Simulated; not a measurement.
Sn16O32: results and run times by method

The system is a slab of composition Sn16O32. A run at the HSE06 level (48 atoms, 4×2×1 k mesh) needed 36 s, on one NVIDIA GB200 GPU and 8 threads of an Arm Neoverse V2. Every run below took under a minute.

Cell: 48 atoms, edges of 3.212, 6.744 and 39.219 Å, angles of 90°. Single point with forces, populations and analysis of states, computed with an electronic-structure code. Settings: plane waves to 420 eV with PAW; a 4×2×1 k mesh; no spin polarisation. HSE06 took 36 s on one NVIDIA GB200 GPU and 8 threads of an Arm Neoverse V2. Result: gap 2.09 eV, largest force 0.494 eV/Å.

Starting cell: 48 atoms, edges of 3.212, 6.744 and 39.219 Å, angles of 90°. Its atoms' positions may differ from those above. Relaxation of the atoms, computed with an electronic-structure code. Further output: populations. Settings: plane waves to 420 eV with PAW; a 6×3×1 k mesh; no spin polarisation. PBEsol took 8.1 s on one NVIDIA GB200 GPU and 8 threads of an Arm Neoverse V2. Result: gap 0.69 eV.

The HSE06 run was launched with:
    dft run in.yaml --threads 8 --pin off --max-ram 118750MiB --runs-dir r --events-out ev --progress --plain --backend cuda --devices 0, --max-vram 170GiB

Times are wall-clock times, each measured once on a host shared with other jobs, which makes it rough. Other jobs may have used the GPU too. The program was a development build of December 2026, and later builds may differ in speed. Gaps lie between the cell's highest filled and lowest empty level on the k mesh. Results belong to these settings; their convergence is not shown here.
